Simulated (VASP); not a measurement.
How long does r²SCAN take for TbCo5?

The system is a crystal of composition TbCo5. A run at the r²SCAN level (6 atoms, 5×5×5 k mesh) took 63 min in VASP, with 1 MPI rank on an Intel Xeon (Emerald Rapids).

Cell: 6 atoms, space group P6/mmm, edges of 4.947, 4.947 and 3.982 Å, angles of 90°, 90° and 120°, 14.07 Å³ per atom. Single points with forces, stress and populations, computed with VASP 6.6.1. Settings: spin-polarised.

Method  Basis                 k mesh  Gap (eV)  Pressure (GPa)  Net moment (μB)  Wall time  Hardware                                 Notes
PBE     PAW (Co, Tb), 520 eV  6×6×7   none      −3.9            13.14            7.6 min    1 MPI rank, AMD EPYC 9R45 (Zen 5)        also fields on a grid
PBEsol  PAW (Co, Tb), 600 eV  6×6×7   none      −11.1           13.14            28 min     1 MPI rank, AMD EPYC (Zen 5)
r²SCAN  PAW (Co, Tb), 800 eV  5×5×5   none      −5.6            13.85            63 min     1 MPI rank, Intel Xeon (Emerald Rapids)

No ratio to PBE is drawn for r²SCAN, since the runs differ in hardware and settings. The time of r²SCAN includes a first step with PBE, which took 18 min.

Each step of the r²SCAN run was launched with:
    mpirun -np 1 vasp_std > vasp.out

Times are wall-clock times, each measured once on a shared host, where other jobs can slow it. Some runs may not have reached the lowest state. Results belong to these settings; their convergence is not shown here.
